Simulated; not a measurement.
# The cost of calculations on CH5FGeOSi

CH5FGeOSi (SMILES O=[C]([SiH3])[GeH2][F]) has 10 atoms, and is taken here as neutral and with spin multiplicity 1. A run at the CCSD(T)/def2-TZVPP level (253 basis functions) took 5.1 min, on 4 threads of an Arm Neoverse V1. Every run below took under ten minutes.

Neighbour distances include: Ge–F 1.75 Å, Ge–C 2.02 Å, Si–C 1.94 Å, C–O 1.21 Å. Single points, computed with an electronic-structure code. Hardware for each run: 4 threads of an Arm Neoverse V1.

| Method | Basis | Energy (hartree) | Correlation energy (hartree) | HOMO–LUMO gap (eV) | Dipole (D) | Wall time | Notes |
| --- | --- | --- | --- | --- | --- | --- | --- |
| PBE-D4 | def2-TZVPP (253 functions) | −2582.08972 | – | 2.24 | 0.12 | 2.9 s | also forces |
| r²SCAN-D4 | def2-TZVPP (253 functions) | −2582.63941 | – | 2.60 | 0.08 | 6.0 s | also forces |
| B3LYP-D4 | def2-TZVPP (253 functions) | −2582.86131 | – | 4.19 | 0.07 | 6.0 s | also forces |
| PBE0-D4 | def2-TZVPP (253 functions) | −2582.16915 | – | 4.62 | – | 3.8 s |  |
| ωB97X-V | def2-TZVPP (253 functions) | −2582.46842 | – | 9.23 | – | 10 s |  |
| B2PLYP | def2-TZVPP (253 functions) | −2582.15015 | – | – | – | 7.0 s | 17 frozen orbitals |
| MP2 | def2-QZVPP (480 functions) | −2580.88378 | −1.33812 | – | – | 30 s | 17 frozen orbitals |
| CCSD(T) | def2-TZVPP (253 functions) | −2580.56770 | −1.08330 | – | – | 5.1 min | 17 frozen orbitals |

On like hardware and at like settings, r²SCAN-D4/def2-TZVPP took about 2.1 times as long as PBE-D4/def2-TZVPP, and B3LYP-D4/def2-TZVPP about 2.1 times. No ratio to PBE-D4/def2-TZVPP is drawn for the other higher levels, since the runs differ in settings.

The CCSD(T)/def2-TZVPP run was launched with `dft run in.yaml --threads 4 --pin off --events-out ev --progress --plain --max-ram 10444MiB`.

Times are wall-clock times, each measured once on a host shared with other jobs, which makes it rough. The program was a development build of December 2026, and later builds may differ in speed. Unless noted, its times include a search for a lower state from other starts. Results belong to these settings; their convergence is not shown here.
